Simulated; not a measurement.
# The cost of calculations on Zn3

Zn3 has 3 atoms, and is taken here with a charge of +1 and with spin multiplicity 2. A run at the PBE0/def2-TZVP level (144 basis functions) took 2.7 s, on 4 threads of an AMD EPYC 9B45 (Zen 5), building on an earlier run. Every run below took under ten seconds.

Neighbour distances: Zn–Zn 2.95 Å. Single points, run with an electronic-structure code. Settings: def2-TZVP (144 functions); unrestricted; no search from other starts; started from an earlier run. Hardware for each run: 4 threads of an AMD EPYC 9B45 (Zen 5).

| Method | Energy (hartree) | Wall time |
| --- | --- | --- |
| PBE | −5337.11735 | 1.9 s |
| r²SCAN | −5337.85484 | 3.9 s |
| PBE0 | −5337.16443 | 2.7 s |

No ratio to PBE is drawn for r²SCAN or PBE0, because of a start from an earlier run.

The PBE0 run was launched with `dft run in.yaml --threads 4 --pin off --events-out ev --progress --plain --max-ram 3916MiB`.

Times are wall-clock times, each measured once on a host shared with other jobs, which makes it rough. The times of the program are those of a development build of December 2026. Results belong to these settings; their convergence is not shown here.
